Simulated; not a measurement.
# What r²SCAN and CCSD(T) cost for C4H7FOS

C4H7FOS (SMILES O=CC(S)CCF) has 14 atoms, and is taken here as neutral and with spin multiplicity 1. A run at the CCSD(T)/def2-SVP level (137 basis functions) needed 29 s, on 4 threads of an Arm Neoverse V1. Every run below took under a minute.

Neighbour distances include: C–S 1.85 Å, C–F 1.40 Å, C–O 1.22 Å, C–C 1.52 to 1.53 Å. Single points, computed with an electronic-structure code. Each run used 4 threads of an Arm Neoverse V1.

| Method | Basis | Energy (hartree) | Correlation energy (hartree) | Wall time | Notes |
| --- | --- | --- | --- | --- | --- |
| MP2 | def2-TZVPP (326 functions) | −728.82900 | −1.32728 | 9.6 s | 11 frozen orbitals |
| CCSD(T) | def2-SVP (137 functions) | −728.12084 | −1.14357 | 29 s | 11 frozen orbitals |

No ratio is drawn from the two times, since the runs differ in settings.

Another geometry was used too. Neighbour distances include: C–S 1.84 Å, C–F 1.38 Å, C–O 1.20 Å, C–C 1.50 to 1.53 Å. Single point, run with an electronic-structure code. Settings: def2-SVP (137 functions); no search from other starts. r²SCAN-D4 took 2.2 s on 4 threads of an Arm Neoverse V1. Result: energy −729.30241 hartree.

The CCSD(T)/def2-SVP run was launched with `dft run input.yaml --threads 4 --pin off --max-ram 7830MiB --events-out events.jsonl --progress --plain --runs-dir runs`.

Each time is the wall time of a single run on a shared host, where other jobs can slow it. The times of the program are those of a development build of December 2026. Unless noted, its times include a search for a lower state from other starts. Results belong to these settings; their convergence is not shown here.
